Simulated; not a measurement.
# How long does RPA@PBE take for In9P9H24?

In9P9H24 has 42 atoms, and is taken here as neutral and with spin multiplicity 1. A run at the RPA@PBE/def2-SVP level (516 basis functions) needed 19 s, on one NVIDIA H100 GPU and 2 threads of an AMD EPYC 7R13 (Zen 3), building on an earlier run. Every run below took under a minute.

Neighbour distances: In–P 2.53 to 2.64 Å, In–H 1.73 to 1.75 Å, P–H 1.43 to 1.44 Å. Single points, computed with an electronic-structure code. Settings: def2-SVP (516 functions); no search from other starts; core potential; started from an earlier run. Each run used one NVIDIA H100 GPU and 2 threads of an AMD EPYC 7R13 (Zen 3).

| Method | Energy (hartree) | Correlation energy (hartree) | HOMO–LUMO gap (eV) | Dipole (D) | Wall time | Notes |
| --- | --- | --- | --- | --- | --- | --- |
| BLYP-D4 | −4796.73329 | – | 3.33 | – | 5.5 s | density fitting |
| PBE-D4 | −4795.76086 | – | 3.40 | – | 11 s | density fitting |
| r²SCAN-D4 | −4797.59258 | – | 3.80 | 12.65 | 9.5 s | density fitting; also forces |
| HSE06-D4 | −4795.99290 | – | 4.37 | – | 11 s | density fitting |
| PBE0-D4 | −4796.07345 | – | 5.09 | 12.83 | 14 s | density fitting; also forces |
| PBE-QIDH | −4792.61027 | – | – | – | 11 s | 81 frozen orbitals; density fitting |
| MP2 | −4784.75855 | −1.97103 | – | – | 13 s | 81 frozen orbitals |
| RPA@PBE | −4786.08583 | −3.58770 | – | – | 19 s | 81 frozen orbitals |

No ratio to PBE-D4 is drawn for the higher levels, because of different settings or a start from an earlier run.

The RPA@PBE run was launched with `dft run in.yaml --threads 2 --pin off --events-out ev --progress --plain --max-ram 32768MiB --backend cuda --devices 0, --max-vram 18GiB`.

Each time is the wall time of a single run on a shared host, where other jobs can slow it. Other jobs may have used the GPU too. The program was a development build of December 2026, and later builds may differ in speed. The results hold for the settings shown, and need not be converged.
